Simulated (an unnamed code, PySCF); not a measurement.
# How long does CCSD(T) take for C5H2ClF3S?

C5H2ClF3S (SMILES FC(F)(F)c1ccsc1Cl) has 12 atoms, and is taken here as neutral and with spin multiplicity 1. A run at the CCSD(T)/def2-SVP level (158 basis functions) finished in 2.2 min in the unnamed code, on 2 threads of an Arm Neoverse V2.

Neighbour distances include: C–Cl 1.72 Å, C–S 1.73 to 1.74 Å, C–F 1.34 to 1.35 Å, C–C 1.37 to 1.50 Å. Single points, computed with the unnamed code. Each run used 2 threads of an Arm Neoverse V2.

| Method | Basis | Energy (hartree) | Correlation energy (hartree) | Wall time | Notes |
| --- | --- | --- | --- | --- | --- |
| MP2 | def2-TZVPP (360 functions) | −1347.94612 | −1.88684 | 29 s | 18 frozen orbitals |
| CCSD(T) | def2-SVP (158 functions) | −1346.72621 | −1.55346 | 2.2 min | 18 frozen orbitals |

No ratio is drawn from the two times, since the runs differ in settings.

Another geometry was used too. Neighbour distances include: C–Cl 1.70 Å, C–S 1.72 to 1.73 Å, C–F 1.34 Å, C–C 1.35 to 1.49 Å. NMR calculation, computed with PySCF 2.14.0 (with in-house routines). Settings: pcSseg-1 (194 functions); density fitting; continuum solvent, acetonitrile; ωB97X-D. Result: mean C shielding 49.4 ppm, mean H shielding 24.26 ppm, HOMO–LUMO gap 9.46 eV.

Neighbour distances include: C–Cl 1.70 Å, C–S 1.72 to 1.73 Å, C–F 1.34 Å, C–C 1.35 to 1.49 Å. Single point, computed with the unnamed code. Settings: def2-SVP (158 functions); no search from other starts. r²SCAN-D4 took 4.8 s on 2 threads of an Arm Neoverse V2. Result: energy −1348.73002 hartree, HOMO–LUMO gap 4.42 eV.

The CCSD(T)/def2-SVP run was launched with `dft run input.yaml --threads 2 --pin off --max-ram 5220MiB --events-out events.jsonl --progress --plain --runs-dir runs`.

Times are wall-clock times, each measured once on a host shared with other jobs, which makes it rough. The unnamed code was a development build of December 2026, and later builds may differ in speed. Unless noted, its times include a search for a lower state from other starts. Results belong to these settings; their convergence is not shown here.
